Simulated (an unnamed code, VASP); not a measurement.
What r²SCAN cost for ZrSi2Sb4

The system is a crystal of composition ZrSi2Sb4. A relaxation of cell and atoms at the r²SCAN+rVV10 level (7 atoms, 4×6×4 k mesh) finished in 3.1 min in the unnamed code, on 4 threads of an Arm Neoverse V1.

Starting cell: 7 atoms, space group P2/m, edges of 6.415, 3.686 and 7.665 Å, angles of 90°, 105.7° and 90°, 24.93 Å³ per atom. Relaxation of cell and atoms, computed with the unnamed code. Further output: fields on a grid. Settings: plane waves to 500 eV with PAW; a 4×6×4 k mesh; no spin polarisation. r²SCAN+rVV10 took 3.1 min on 4 threads of an Arm Neoverse V1. Result: relaxed volume 25.59 Å³/atom, no gap.

The cell is the same as at the start above. Single point with forces, stress and fields on a grid, run with VASP 6.6.1. Settings: plane waves to 500 eV with PAW (Sb, Si, Zr_sv); a 4×6×4 k mesh; no spin polarisation; PBEsol. Result: no gap, pressure 0.2 GPa, largest force 0.038 eV/Å.

The r²SCAN+rVV10 run was launched with:
    dft run input.yaml --threads 4 --pin off --max-ram 4608MiB --backend cpu --events-out ev --progress --plain --runs-dir out

Each time is the wall time of a single run on a shared host, where other jobs can slow it. The unnamed code was a development build of December 2026, and later builds may differ in speed. The results hold for the settings shown, and need not be converged.
